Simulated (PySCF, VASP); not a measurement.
How long does G₀W₀@PBE0 take for BPH6?

The system is BPH6 in a periodic box. A run at the G₀W₀@PBE0 level (8 atoms, 1×1×1 k mesh) took 23 s in PySCF, on 2 threads of an Intel Xeon Platinum 8488C (Sapphire Rapids), building on an earlier run.

Cell: 8 atoms, edges of 13.000, 12.000 and 13.000 Å, angles of 90°. Single points, run with PySCF 2.14.0. Settings: Gaussian basis cc-pvdz (all-electron); a 1×1×1 k mesh; no spin polarisation; integrals read from an earlier run. Each one ran with 2 threads of an Intel Xeon Platinum 8488C (Sapphire Rapids).

Method     Gap (eV)  Correlation energy (eV/atom)  Wall time  Notes
RPA@PBE    –         −1.636                        32 s       6 frozen bands; time includes a second solve with a finite-size correction
G₀W₀@PBE0  13.44     –                             23 s       6 frozen bands

No cost ratio is given, because of a start from an earlier run. The 13.44 eV of G₀W₀@PBE0 is a quasiparticle gap; its starting point has 9.03 eV.

Cell: 8 atoms, edges of 13.000, 12.000 and 13.000 Å, angles of 90°. Its atoms' positions may differ from those above. Single point with forces, computed with VASP 6.6.1. Settings: plane waves to 580 eV with PAW (B, H, P); a 1×1×1 k mesh; no spin polarisation. PBE result: gap 6.29 eV, largest force 0.702 eV/Å.

The forces show that the atoms are well away from equilibrium.

The G₀W₀@PBE0 run was launched with:
    OMP_NUM_THREADS=2 python -u run.py > log

Times are wall-clock times, each measured once on a host shared with other jobs, which makes it rough. Gaps lie between the cell's highest filled and lowest empty level on the k mesh. Results belong to these settings; their convergence is not shown here.
